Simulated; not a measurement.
# What PBE and r²SCAN cost for TlAlF4

The system is a crystal of composition TlAlF4. A run at the r²SCAN level (6 atoms, 6×6×4 k mesh) needed 20 s, on 1 thread of an Intel Xeon at 2.5 GHz (Skylake/Cascade Lake), building on an earlier run. Every run below took under five minutes.

Cell: 6 atoms, space group P4/mmm, edges of 3.704, 3.704 and 6.482 Å, angles of 90°, 14.82 Å³ per atom. Single points, run with an electronic-structure code. Settings: a 6×6×4 k mesh; no spin polarisation. Each run used 1 thread of an Intel Xeon at 2.5 GHz (Skylake/Cascade Lake).
- PBE (plane waves to 420 eV with PAW; also forces, stress, bands on a path, DOS, Bader charges and populations): 1.8 min; gap 4.27 eV, pressure 0.0 GPa
- r²SCAN (plane waves to 500 eV with PAW; started from an earlier run; also analysis of states): 20 s; gap 4.76 eV

No ratio is drawn from the two times, since the runs differ in settings.

The r²SCAN run was launched with `dft run input.yaml --threads 1 --pin off --max-ram 2560MiB --backend cpu --events-out ev --progress --plain --runs-dir out`.

Times are wall-clock times, each measured once on a shared host, where other jobs can slow it. The times of the program are those of a development build of December 2026. Gaps are read on the k mesh, which can miss the band edges. The results hold for the settings shown, and need not be converged.
